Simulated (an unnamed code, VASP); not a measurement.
# AlBSb2: results and run times by method

The system is a crystal of composition AlBSb2. A relaxation of cell and atoms at the r²SCAN level (4 atoms, 12×12×6 k mesh) took 3.5 min in the unnamed code, on 1 thread of an Arm Neoverse V1.

Starting cell: 4 atoms, space group P3m1, edges of 4.010, 4.010 and 6.799 Å, angles of 90°, 90° and 120°, 23.67 Å³ per atom. Relaxation of cell and atoms, computed with the unnamed code. Settings: plane waves to 500 eV with PAW; a 12×12×6 k mesh; no spin polarisation. r²SCAN took 3.5 min on 1 thread of an Arm Neoverse V1. Result: relaxed volume 23.66 Å³/atom, no gap.

Starting cell: 4 atoms, space group P3m1, edges of 4.034, 4.034 and 6.825 Å, angles of 90°, 90° and 120°, 24.05 Å³ per atom. Relaxation of cell and atoms, computed with VASP 6.6.1. Settings: plane waves to 500 eV with PAW (Al, B, Sb); a 12×12×8 k mesh; no spin polarisation; PBE. Result: relaxed volume 24.11 Å³/atom, no gap.

The r²SCAN run was launched with `dft run input.yaml --threads 1 --pin off --max-ram 2560MiB --backend cpu --events-out ev --progress --plain --runs-dir out`.

Each time is the wall time of a single run on a host shared with other jobs, which makes it rough. The times of the unnamed code are those of a development build of December 2026. Results belong to these settings; their convergence is not shown here.
